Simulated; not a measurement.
# Timings for CH4NSe: r²SCAN and PBE0

CH4NSe (SMILES NC[Se-]) has 7 atoms, and is taken here with a charge of −1 and with spin multiplicity 3, which need not be its ground state. A run at the PBE0/def2-TZVPD level (167 basis functions) finished in 27 s, on 2 threads of an Arm Neoverse V1. Every run below took under a minute.

Neighbour distances: C–Se 1.99 Å, C–N 1.47 Å, N–H 1.02 Å, C–H 1.10 Å. Single point, run with an electronic-structure code. Settings: def2-TZVPD (167 functions); unrestricted. PBE0 took 27 s on 2 threads of an Arm Neoverse V1. Result: energy −2496.38676 hartree.

Another geometry was used too. Neighbour distances: C–Se 2.00 Å, C–N 1.43 Å, N–H 1.02 Å, C–H 1.09 Å. Single point, computed with an electronic-structure code. Settings: def2-SVPD (113 functions); unrestricted; no search from other starts. r²SCAN-D4 took 6.6 s on 2 threads of an Arm Neoverse V1. Result: energy −2496.31963 hartree.

The PBE0/def2-TZVPD run was launched with `dft run input.yaml --threads 2 --pin off --max-ram 4350MiB --events-out events.jsonl --progress --plain --runs-dir runs`.

Times are wall-clock times, each measured once on a shared host, where other jobs can slow it. The program was a development build of December 2026, and later builds may differ in speed. Unless noted, its times include a search for a lower state from other starts. Results belong to these settings; their convergence is not shown here.
